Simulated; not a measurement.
# C2CuF6: results and run times by method

C2CuF6 has 9 atoms, and is taken here with a charge of −1 and with spin multiplicity 3, which need not be its ground state. A run at the MP2/def2-mTZVP level (185 basis functions) finished in 40 s, on 4 threads of an AMD EPYC 7R43 (Zen 3). Every run below took under ten minutes.

Neighbour distances: Cu–C 1.94 Å, C–F 1.41 Å. Single points, computed with an electronic-structure code. Settings: no search from other starts. Each run used 4 threads of an AMD EPYC 7R43 (Zen 3).
- PBE-D4 (def2-TZVPD, 362 functions; unrestricted; started from an earlier run): 29 s; energy −2315.18066 hartree
- r²SCAN-D4 (def2-TZVPD, 362 functions; unrestricted; started from an earlier run): 81 s; energy −2315.76502 hartree
- PBE0-D4 (def2-TZVPD, 362 functions; unrestricted): 5.3 min; energy −2315.14913 hartree
- MP2 (def2-mTZVP, 185 functions; 17 frozen orbitals; restricted open-shell): 40 s; energy −2313.17632 hartree, correlation energy −1.68524 hartree

No ratio to PBE-D4/def2-TZVPD is drawn for r²SCAN-D4/def2-TZVPD, PBE0-D4/def2-TZVPD or MP2/def2-mTZVP, because of different settings or a start from an earlier run. The highest filled level lies above zero in at least one run, where the extra charge is then held only by the finite basis.

The MP2/def2-mTZVP run was launched with `dft run in.yaml --threads 4 --pin off --events-out ev --progress --plain --max-ram 4787MiB`.

Each time is the wall time of a single run on a host shared with other jobs, which makes it rough. The program was a development build of December 2026, and later builds may differ in speed. The results hold for the settings shown, and need not be converged.
